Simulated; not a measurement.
# C7H7NS at 3 levels of theory: results, times and hardware

C7H7NS (SMILES NC=C1C=CC=CC1=S) has 16 atoms, and is taken here as neutral and with spin multiplicity 1. A run at the CCSD(T)/def2-SVP level (165 basis functions) took 2.8 min, on 2 threads of an Arm Neoverse V1. Every run below took under five minutes.

Neighbour distances include: C–S 1.68 Å, C–N 1.34 Å, C–C 1.37 to 1.47 Å, N–H 1.01 Å. Single points, computed with an electronic-structure code. Each one ran with 2 threads of an Arm Neoverse V1.
- MP2 (def2-TZVPP, 388 functions; 13 frozen orbitals): 47 s; energy −722.70006 hartree, correlation energy −1.47694 hartree
- CCSD(T) (def2-SVP, 165 functions; 13 frozen orbitals): 2.8 min; energy −722.04409 hartree, correlation energy −1.31393 hartree

No cost ratio is given, since the runs differ in settings.

Another geometry was used too. Neighbour distances include: C–S 1.67 Å, C–N 1.34 Å, C–C 1.36 to 1.45 Å, N–H 1.00 to 1.01 Å. Single point, computed with an electronic-structure code. Settings: def2-SVP (165 functions); no search from other starts. r²SCAN-D4 took 6.0 s on 2 threads of an Intel Xeon Platinum 8488C (Sapphire Rapids). Result: energy −723.30451 hartree, HOMO–LUMO gap 1.37 eV.

The CCSD(T)/def2-SVP run was launched with `dft run input.yaml --threads 2 --pin off --max-ram 5220MiB --events-out events.jsonl --progress --plain --runs-dir runs`.

Each time is the wall time of a single run on a host shared with other jobs, which makes it rough. The times of the program are those of a development build of December 2026. Unless noted, its times include a search for a lower state from other starts. The results hold for the settings shown, and need not be converged.
